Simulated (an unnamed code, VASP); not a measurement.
# TaSiO3: LDA and r²SCAN

The system is a crystal of composition TaSiO3. A relaxation of cell and atoms at the r²SCAN level (5 atoms, 6×6×6 k mesh) took 20 s in the unnamed code, on 1 thread of an Arm Neoverse V1.

Starting cell: 5 atoms, space group Pm-3m, edges of 3.896 Å, angles of 90°, 11.83 Å³ per atom. Relaxation of cell and atoms, run with the unnamed code. Settings: plane waves to 500 eV with PAW; a 6×6×6 k mesh; no spin polarisation. r²SCAN took 20 s on 1 thread of an Arm Neoverse V1. Result: relaxed volume 12.65 Å³/atom, no gap.

Starting cell: 5 atoms, space group Pm-3m, edges of 3.938 Å, angles of 90°, 12.22 Å³ per atom. Relaxation of cell and atoms, run with VASP 6.6.1. Settings: plane waves to 600 eV with PAW (O, Si, Ta_pv); a 10×10×10 k mesh; no spin polarisation; LDA. Result: relaxed volume 12.29 Å³/atom, no gap.

The r²SCAN run was launched with `dft run input.yaml --threads 1 --pin off --max-ram 2560MiB --backend cpu --events-out ev --progress --plain --runs-dir out`.

Each time is the wall time of a single run on a shared host, where other jobs can slow it. The times of the unnamed code are those of a development build of December 2026. The results hold for the settings shown, and need not be converged.
